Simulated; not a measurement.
# CFOS at 2 levels of theory: results, times and hardware

CFOS (SMILES C1=[O+][S+]=1.[F-]) has 4 atoms, and is taken here with a charge of +1 and with spin multiplicity 1. A run at the r²SCAN-D4/def2-SVP level (60 basis functions) needed 4.2 s, on 1 thread of an AMD EPYC (Zen 3).

Neighbour distances: S–O 1.65 Å, C–S 1.66 Å, C–O 1.33 Å. No bond of normal length joins COS and F, which come within 1.74 Å. Single points, computed with an electronic-structure code. Each run used 1 thread of an AMD EPYC (Zen 3).

| Method | Basis | Energy (hartree) | Wall time | Notes |
| --- | --- | --- | --- | --- |
| r²SCAN-D4 | def2-SVP (60 functions) | −610.26164 | 4.2 s | no search from other starts |
| HF | STO-3G (24 functions) | −601.86921 | 1.2 s |  |

No ratio is drawn from the two times, since the runs differ in settings.

The r²SCAN-D4/def2-SVP run was launched with `dft run input.yaml --threads 1 --pin off --max-ram 2610MiB --events-out events.jsonl --progress --plain --runs-dir runs`.

Times are wall-clock times, each measured once on a host shared with other jobs, which makes it rough. The times of the program are those of a development build of December 2026. Unless noted, its times include a search for a lower state from other starts. The results hold for the settings shown, and need not be converged.
